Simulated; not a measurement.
# How long does PBE0 take for BHF3?

BHF3 has 5 atoms, and is taken here as neutral and with spin multiplicity 2. A geometry optimisation at the PBE0/def2-SVPD level (97 basis functions) needed 22 s, on 4 threads of an Arm Neoverse V1.

Neighbour distances at the start: B–F 1.31 Å, B–H 1.20 Å. No bond of normal length joins BHF2 and F, which come within 2.11 Å. Geometry optimisation, run with an electronic-structure code. Settings: def2-SVPD (97 functions); unrestricted. PBE0 took 22 s on 4 threads of an Arm Neoverse V1. Result: energy −324.46684 hartree, dipole 2.18 D.

Neighbour distances at the start: B–F 1.31 Å, B–H 1.20 Å. No bond of normal length joins BHF2 and F, which come within 2.11 Å. Geometry optimisation, computed with an electronic-structure code. Settings: def2-SVP (61 functions); unrestricted. B3LYP took 76 s on 1 thread of an Intel Xeon Platinum 8488C (Sapphire Rapids). Result: energy −324.75925 hartree, dipole 2.28 D.

The PBE0/def2-SVPD run was launched with `dft run input.yaml --threads 4 --pin off --max-ram 5120MiB --backend cpu --events-out ev --progress --plain --runs-dir out`.

Each time is the wall time of a single run on a host shared with other jobs, which makes it rough. The times of the program are those of a development build of December 2026. Unless noted, its times include a search for a lower state from other starts. The results hold for the settings shown, and need not be converged.
